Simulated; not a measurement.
The cost of calculations on CH4B2O

CH4B2O has 8 atoms, and is taken here as neutral and with spin multiplicity 1. A run at the CCSD(T)/def2-TZVPP level (180 basis functions) needed 59 s, on 2 threads of an Intel Xeon at 2.6 GHz. Every run below took under five minutes.

Neighbour distances include: C–O 1.47 Å, B–O 1.46 Å, B–B 1.58 Å, O–H 0.97 Å. Single points, computed with an electronic-structure code. Settings: def2-TZVPP (180 functions). Hardware for each run: 2 threads of an Intel Xeon at 2.6 GHz.

Method     Energy (hartree)  Correlation energy (hartree)  HOMO–LUMO gap (eV)  Wall time  Notes
PBE-D4     −165.00330        –                             –                   2.9 s
r²SCAN-D4  −165.11322        –                             –                   3.7 s
B3LYP-D4   −165.23410        –                             –                   2.6 s
PBE0-D4    −165.00898        –                             2.14                2.4 s
ωB97M-V    −165.13773        –                             –                   14 s
CCSD(T)    −164.87194        −0.67866                      –                   59 s       4 frozen orbitals

At the same numerical settings on the same kind of machine, r²SCAN-D4 took about 1.3 times as long as PBE-D4, ωB97M-V about 4.7 times and CCSD(T) about 21 times. The T1 diagnostic reaches 0.057, so coupled cluster is less dependable here than usual.

The CCSD(T) run was launched with:
    dft run in.yaml --threads 2 --pin off --events-out ev --progress --plain --max-ram 4352MiB

Times are wall-clock times, each measured once on a shared host, where other jobs can slow it. The program was a development build of December 2026, and later builds may differ in speed. Unless noted, its times include a search for a lower state from other starts. Results belong to these settings; their convergence is not shown here.
